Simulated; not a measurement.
How long does r²SCAN take for CH4AlFN?

CH4AlFN (SMILES C[NH][Al+][F]) has 8 atoms, and is taken here with a charge of +1 and with spin multiplicity 1. A run at the r²SCAN-D4/def2-SVP level (80 basis functions) needed 1.5 s, on 2 threads of an Arm Neoverse V1. Every run below took under ten seconds.

Neighbour distances include: Al–F 1.62 Å, Al–N 1.78 Å, C–N 1.47 Å, N–H 1.03 Å. Single points, run with an electronic-structure code. Hardware for each run: 2 threads of an Arm Neoverse V1.

Method     Basis                    Energy (hartree)  Wall time  Notes
r²SCAN-D4  def2-SVP (80 functions)  −436.96156        1.5 s      no search from other starts
HF         STO-3G (28 functions)    −430.41030        0.10 s

No ratio is drawn from the two times, since the runs differ in settings.

The r²SCAN-D4/def2-SVP run was launched with:
    dft run input.yaml --threads 2 --pin off --max-ram 4350MiB --events-out events.jsonl --progress --plain --runs-dir runs

Each time is the wall time of a single run on a host shared with other jobs, which makes it rough. The times of the program are those of a development build of December 2026. Unless noted, its times include a search for a lower state from other starts. Results belong to these settings; their convergence is not shown here.
